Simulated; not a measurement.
# Zr23N32 at 3 levels of theory: results, times and hardware

The system is a supercell of composition Zr23N32 with a charge of −3 per cell. A run at the HSE06 level (55 atoms, 1×1×1 shifted k mesh) took 25 s, on one NVIDIA H100 GPU and 2 threads of an AMD EPYC 7R13 (Zen 3). Every run below took under a minute.

Cell: 55 atoms, edges of 9.660, 6.533 and 10.770 Å, angles of 90°, 12.36 Å³ per atom. Single points with forces, run with an electronic-structure code. Settings: plane waves to 420 eV with PAW (an earlier set); spin-polarised; total moment held. Each one ran with one NVIDIA H100 GPU and 2 threads of an AMD EPYC 7R13 (Zen 3).

| Method | k mesh | Gap (eV) | Largest force (eV/Å) | Net moment (μB) | Wall time |
| --- | --- | --- | --- | --- | --- |
| LDA | 1×1×1 shifted | 0.25 | 0.156 | 1.00 | 6.7 s |
| PBEsol | 2×2×2 shifted | 0.16 | 0.271 | 1.00 | 12 s |
| HSE06 | 1×1×1 shifted | 0.96 | 0.284 | 1.00 | 25 s |

No ratio to LDA is drawn for HSE06, because of searches for a lower state. From LDA to HSE06 the gap goes from 0.25 to 0.96 eV. At one k point in this cell, the results of HSE06 may be off.

Each time is the wall time of a single run on a host shared with other jobs, which makes it rough. Other jobs may have used the GPU too. The times of the program are those of a development build of December 2026. With spin, its times can include a search for a lower state. Gaps lie between the cell's highest filled and lowest empty level on the k mesh. The 1×1×1 mesh is coarse, and a denser one would cost more. Results belong to these settings; their convergence is not shown here.
